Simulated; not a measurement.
# How long does HSE06 take for Li8Nb8CuO24?

The system is a supercell of composition Li8Nb8CuO24 with a charge of +1 per cell. A run at the HSE06 level (41 atoms, 1×1×1 shifted k mesh) took 20 s, on 8 threads of an Intel Xeon 6975P-C (Granite Rapids).

Cell: 41 atoms, edges of 5.550, 11.101 and 11.101 Å, angles of 55.7°, 10.63 Å³ per atom. Single points with forces, run with an electronic-structure code. Settings: no spin polarisation. Each one ran with 8 threads of an Intel Xeon 6975P-C (Granite Rapids).

| Method | Basis | k mesh | Gap (eV) | Largest force (eV/Å) | Wall time |
| --- | --- | --- | --- | --- | --- |
| PBE | PAW (an earlier set), 420 eV | 2×2×2 shifted | 1.58 | 0.064 | 4.5 s |
| r²SCAN | PAW (an earlier set), 500 eV | 1×1×1 shifted | 1.75 | 0.194 | 4.0 s |
| HSE06 | PAW (an earlier set), 420 eV | 1×1×1 shifted | 3.10 | 0.504 | 20 s |

No ratio to PBE is drawn for r²SCAN or HSE06, since the runs differ in settings.

The HSE06 run was launched with `dft run input.yaml --threads 8 --pin off --max-ram 19783MiB --backend cpu --events-out ev --progress --plain --runs-dir out`.

Times are wall-clock times, each measured once on a host shared with other jobs, which makes it rough. The program was a development build of December 2026, and later builds may differ in speed. Gaps lie between the cell's highest filled and lowest empty level on the k mesh. The 1×1×1 and 2×2×2 meshes are coarse, and a denser one would cost more. Results belong to these settings; their convergence is not shown here.
